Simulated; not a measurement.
# C4H9N at 11 levels of theory: results, times and hardware

C4H9N (SMILES C=C(N)CC) has 14 atoms, and is taken here as neutral and with spin multiplicity 1. A run at the CCSD(T)/def2-TZVPP level (281 basis functions) took 4.0 min, on 4 threads of an Arm Neoverse V2. Every run below took under five minutes.

Neighbour distances: C–N 1.39 Å, C–C 1.34 to 1.52 Å, N–H 1.01 Å, C–H 1.08 to 1.10 Å. Single points, computed with an electronic-structure code. Hardware for each run: 4 threads of an Arm Neoverse V2.

| Method | Basis | Energy (hartree) | Correlation energy (hartree) | HOMO–LUMO gap (eV) | Dipole (D) | Wall time | Notes |
| --- | --- | --- | --- | --- | --- | --- | --- |
| BLYP-D4 | def2-TZVPP (281 functions) | −212.57623 | – | 4.54 | – | 1.9 s |  |
| revPBE-D4 | def2-TZVPP (281 functions) | −212.62936 | – | 4.64 | – | 2.0 s |  |
| B97M-V | def2-TZVPP (281 functions) | −212.65856 | – | 5.09 | – | 9.0 s |  |
| r²SCAN-D4 | def2-TZVPP (281 functions) | −212.53388 | – | 5.21 | 1.52 | 4.6 s | also forces |
| HSE06-D4 | def2-TZVPP (281 functions) | −212.39735 | – | 5.90 | – | 3.0 s |  |
| PBE0-D4 | def2-TZVPP (281 functions) | −212.41077 | – | 6.67 | – | 2.7 s |  |
| r²SCANh-D4 | def2-TZVPP (281 functions) | −212.52527 | – | 5.98 | – | 4.8 s |  |
| PBE-QIDH | def2-TZVPP (281 functions) | −212.37213 | – | – | – | 6.5 s | 5 frozen orbitals |
| MP2 | def2-QZVPP (555 functions) | −212.18857 | −0.95139 | – | – | 34 s | 5 frozen orbitals |
| RPA@PBE | def2-TZVPP (281 functions) | −212.65576 | −1.47617 | – | – | 7.0 s | 5 frozen orbitals |
| CCSD(T) | def2-TZVPP (281 functions) | −212.20500 | −0.97783 | – | – | 4.0 min | 5 frozen orbitals |

On like hardware and at like settings, PBE-QIDH/def2-TZVPP took about 3.3 times as long as BLYP-D4/def2-TZVPP, RPA@PBE/def2-TZVPP about 3.6 times and CCSD(T)/def2-TZVPP about 120 times. No ratio to BLYP-D4/def2-TZVPP is drawn for r²SCAN-D4/def2-TZVPP or MP2/def2-QZVPP, since the runs differ in settings.

The CCSD(T)/def2-TZVPP run was launched with `dft run in.yaml --threads 4 --pin off --events-out ev --progress --plain --max-ram 10444MiB`.

Times are wall-clock times, each measured once on a shared host, where other jobs can slow it. The program was a development build of December 2026, and later builds may differ in speed. Unless noted, its times include a search for a lower state from other starts. The results hold for the settings shown, and need not be converged.
